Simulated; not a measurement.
# C3H2F2N2Se at 3 levels of theory: results, times and hardware

C3H2F2N2Se (SMILES FC(F)c1cn[se]n1) has 10 atoms, and is taken here as neutral and with spin multiplicity 1. A run at the CCSD(T)/def2-SVP level (140 basis functions) took 54 s, on 2 threads of an Intel Xeon at 2.7 GHz. Every run below took under a minute.

Neighbour distances include: N–Se 1.82 Å, C–F 1.36 Å, C–N 1.30 to 1.31 Å, C–C 1.45 to 1.51 Å. Single points, computed with an electronic-structure code. Each one ran with 2 threads of an Intel Xeon at 2.7 GHz.
- MP2 (def2-TZVPP, 293 functions; 16 frozen orbitals): 17 s; energy −2824.15262 hartree, correlation energy −1.63767 hartree
- CCSD(T) (def2-SVP, 140 functions; 16 frozen orbitals): 54 s; energy −2823.07987 hartree, correlation energy −1.37975 hartree

No ratio is drawn from the two times, since the runs differ in settings.

Another geometry was used too. Neighbour distances include: N–Se 1.76 Å, C–F 1.36 Å, C–N 1.31 Å, C–C 1.42 to 1.50 Å. Single point, run with an electronic-structure code. Settings: def2-SVP (140 functions); no search from other starts. r²SCAN-D4 took 2.2 s on 2 threads of an Intel Xeon at 2.7 GHz. Result: energy −2825.40539 hartree.

The CCSD(T)/def2-SVP run was launched with `dft run input.yaml --threads 2 --pin off --max-ram 5220MiB --events-out events.jsonl --progress --plain --runs-dir runs`.

Times are wall-clock times, each measured once on a shared host, where other jobs can slow it. The times of the program are those of a development build of December 2026. Unless noted, its times include a search for a lower state from other starts. The results hold for the settings shown, and need not be converged.
